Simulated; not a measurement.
Ta2O5: results and run times by method

Ta2O5 has 7 atoms, and is taken here with a charge of +1 and with spin multiplicity 2. A run at the CCSD(T)/def2-SVP level (134 basis functions) finished in 5.2 min, on 4 threads of an Arm Neoverse V1, building on an earlier run. Every run below took under ten minutes.

Neighbour distances: Ta–Ta 2.76 Å, Ta–O 1.72 to 2.24 Å, O–O 1.50 Å. Single points, computed with an electronic-structure code. Settings: unrestricted; no search from other starts; core potential; started from an earlier run. Hardware for each run: 4 threads of an Arm Neoverse V1.

Method      Basis                      Energy (hartree)  Correlation energy (hartree)  Wall time  Notes
BLYP-D4     def2-TZVP (235 functions)  −490.16010        –                             8.0 s
PBE-D4      def2-TZVP (235 functions)  −489.90653        –                             7.0 s      also forces
r²SCAN-D4   def2-TZVP (235 functions)  −490.07916        –                             15 s
PBE0-D4     def2-TZVP (235 functions)  −489.75051        –                             12 s
r²SCANh-D4  def2-TZVP (235 functions)  −489.99250        –                             19 s
ωB97X-V     def2-TZVP (235 functions)  −489.95710        –                             71 s
MP2         def2-TZVP (235 functions)  −488.95365        −1.91284                      15 s       5 frozen orbitals
CCSD(T)     def2-SVP (134 functions)   −488.07709        −1.55518                      5.2 min    5 frozen orbitals

No ratio to PBE-D4/def2-TZVP is drawn for the higher levels, since the runs differ in settings.

The CCSD(T)/def2-SVP run was launched with:
    dft run in.yaml --threads 4 --pin off --events-out ev --progress --plain --max-ram 4787MiB

Times are wall-clock times, each measured once on a host shared with other jobs, which makes it rough. The times of the program are those of a development build of December 2026. Results belong to these settings; their convergence is not shown here.
